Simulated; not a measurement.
CH10B8 at 8 levels of theory: results, times and hardware

CH10B8 has 19 atoms, and is taken here with a charge of −2 and with spin multiplicity 1. A run at the RPA@PBE/def2-SVPD level (260 basis functions) took 12 s, on 4 threads of an Arm Neoverse V2, building on an earlier run. Every run below took under a minute.

Neighbour distances: B–C 1.61 Å, B–B 1.63 to 1.90 Å, C–H 1.12 Å, B–H 1.23 to 1.24 Å. Single points, run with an electronic-structure code. Settings: no search from other starts; started from an earlier run. Each one ran with 4 threads of an Arm Neoverse V2.

Method      Basis                       Energy (hartree)  Correlation energy (hartree)  HOMO–LUMO gap (eV)  Wall time  Notes
PBE-D4      def2-TZVPD (423 functions)  −242.67788        –                             1.39                10 s       also forces
r²SCAN-D4   def2-TZVPD (423 functions)  −242.89389        –                             2.02                15 s
HF          def2-TZVPD (423 functions)  −241.13056        –                             5.59                8.5 s
B3LYP-D4    def2-TZVPD (423 functions)  −243.09257        –                             2.38                13 s
PBE0-D4     def2-TZVPD (423 functions)  −242.74027        –                             2.70                13 s
r²SCANh-D4  def2-TZVPD (423 functions)  −242.89138        –                             2.46                18 s
MP2         def2-SVPD (260 functions)   −241.89343        −0.99625                      –                   6.5 s      9 frozen orbitals
RPA@PBE     def2-SVPD (260 functions)   −242.47884        −1.63548                      –                   12 s       9 frozen orbitals

No ratio to PBE-D4/def2-TZVPD is drawn for the higher levels, since the runs differ in settings. The highest filled level lies above zero in at least one run, where the extra charge is then held only by the finite basis.

The RPA@PBE/def2-SVPD run was launched with:
    dft run in.yaml --threads 4 --pin off --events-out ev --progress --plain --max-ram 4787MiB

Times are wall-clock times, each measured once on a shared host, where other jobs can slow it. The times of the program are those of a development build of December 2026. The results hold for the settings shown, and need not be converged.
